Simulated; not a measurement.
Ge3Si3: results and run times by method

Ge3Si3 has 6 atoms, and is taken here as neutral and with spin multiplicity 3, which need not be its ground state. A run at the PBE0-D4/def2-TZVP level (255 basis functions) needed 61 s, on 4 threads of an Arm Neoverse V2. Every run below took under five minutes.

Neighbour distances: Ge–Ge 2.52 Å, Ge–Si 2.42 to 2.82 Å, Si–Si 2.42 to 2.45 Å. Single points, computed with an electronic-structure code. Settings: def2-TZVP (255 functions); unrestricted; no search from other starts. Hardware for each run: 4 threads of an Arm Neoverse V2.

Method     Energy (hartree)  Wall time  Notes
PBE-D4     −7098.16479       37 s       started from an earlier run
r²SCAN-D4  −7099.39999       85 s       started from an earlier run
PBE0-D4    −7098.37149       61 s

No ratio to PBE-D4 is drawn for r²SCAN-D4 or PBE0-D4, because of different settings or a start from an earlier run.

The PBE0-D4 run was launched with:
    dft run in.yaml --threads 4 --pin off --events-out ev --progress --plain --max-ram 4787MiB

Times are wall-clock times, each measured once on a host shared with other jobs, which makes it rough. The program was a development build of December 2026, and later builds may differ in speed. The results hold for the settings shown, and need not be converged.
